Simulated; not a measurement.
# Timings for GaH4O2Br: PBE, CCSD(T) and more

GaH4O2Br has 8 atoms, and is taken here as neutral and with spin multiplicity 1. A run at the CCSD(T)/def2-TZVPP level (214 basis functions) took 28 s, on 8 threads of an AMD EPYC 9R45 (Zen 5). Every run below took under a minute.

Neighbour distances: Ga–O 1.78 Å, Br–H 1.42 Å, Ga–H 1.56 Å, O–H 0.96 Å. No bond of normal length joins GaH3O2 and HBr, which come within 3.08 Å. The geometry need not be a minimum. Single points, run with an electronic-structure code. Each one ran with 8 threads of an AMD EPYC 9R45 (Zen 5).

| Method | Basis | Energy (hartree) | Correlation energy (hartree) | HOMO–LUMO gap (eV) | Wall time | Notes |
| --- | --- | --- | --- | --- | --- | --- |
| BLYP-D4 | def2-TZVPP (214 functions) | −4652.07253 | – | – | 0.50 s |  |
| PBE-D4 | def2-TZVPP (214 functions) | −4651.15623 | – | – | 0.50 s |  |
| B97M-V | def2-TZVPP (214 functions) | −4651.11465 | – | – | 1.5 s |  |
| r²SCAN-D4 | def2-TZVPP (214 functions) | −4651.89652 | – | – | 0.85 s |  |
| HF | STO-3G (50 functions) | −4595.55485 | – | – | 0.10 s |  |
| B3LYP-D4 | def2-TZVPP (214 functions) | −4652.08518 | – | – | 0.70 s |  |
| PBE0-D4 | def2-TZVPP (214 functions) | −4651.28248 | – | 7.65 | 0.70 s |  |
| ωB97M-V | def2-TZVPP (214 functions) | −4651.69356 | – | – | 1.7 s |  |
| PBE-QIDH | def2-TZVPP (214 functions) | −4650.61776 | – | – | 1.2 s | 20 frozen orbitals |
| MP2 | def2-QZVPP (412 functions) | −4649.56627 | −1.61930 | – | 4.1 s | 20 frozen orbitals |
| RPA@PBE | def2-TZVPP (214 functions) | −4649.31513 | −1.53957 | – | 1.1 s | 20 frozen orbitals |
| CCSD(T) | def2-TZVPP (214 functions) | −4648.90793 | −1.05912 | – | 28 s | 20 frozen orbitals |

On like hardware and at like settings, PBE-QIDH/def2-TZVPP took about 0.83 times as long as B97M-V/def2-TZVPP, RPA@PBE/def2-TZVPP about 0.77 times and CCSD(T)/def2-TZVPP about 18 times. A ratio under one can come from fewer iterations or a quieter host. No ratio to B97M-V/def2-TZVPP is drawn for B3LYP-D4/def2-TZVPP, PBE0-D4/def2-TZVPP or MP2/def2-QZVPP, because of different settings or a very short run.

The CCSD(T)/def2-TZVPP run was launched with `dft run in.yaml --threads 8 --pin off --events-out ev --progress --plain --max-ram 19148MiB`.

Times are wall-clock times, each measured once on a host shared with other jobs, which makes it rough. The program was a development build of December 2026, and later builds may differ in speed. Unless noted, its times include a search for a lower state from other starts. Results belong to these settings; their convergence is not shown here.
